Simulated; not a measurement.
# What PBE and r²SCAN cost for Cd4SeS3

The system is a crystal of composition Cd4SeS3. A run at the r²SCAN level (8 atoms, 6×6×6 k mesh) needed 37 s, on 4 threads of an Arm Neoverse V1, building on an earlier run. Every run below took under five minutes.

Cell: 8 atoms, space group P-43m, edges of 5.992 Å, angles of 90°, 26.89 Å³ per atom. Single points, run with an electronic-structure code. Settings: no spin polarisation. Each run used 4 threads of an Arm Neoverse V1.

| Method | Basis | k mesh | Gap (eV) | Pressure (GPa) | Largest force (eV/Å) | Wall time | Notes |
| --- | --- | --- | --- | --- | --- | --- | --- |
| PBE | PAW, 420 eV | 4×4×4 | 0.87 | 0.0 | 0.017 | 3.7 s | also forces and stress |
| PBEsol | PAW, 420 eV | 6×6×6 | 0.74 | −2.7 | 0.010 | 67 s | also forces, stress, bands on a path, DOS, Bader charges, populations and fields on a grid |
| r²SCAN | PAW, 500 eV | 6×6×6 | 1.32 | – | – | 37 s | started from an earlier run; also bands on a path |

No ratio to PBE is drawn for r²SCAN, since the runs differ in settings.

The r²SCAN run was launched with `dft run input.yaml --threads 4 --pin off --max-ram 8192MiB --backend cpu --events-out ev --progress --plain --runs-dir out`.

Times are wall-clock times, each measured once on a shared host, where other jobs can slow it. The times of the program are those of a development build of December 2026. Gaps are read on the k mesh, which can miss the band edges. The results hold for the settings shown, and need not be converged.
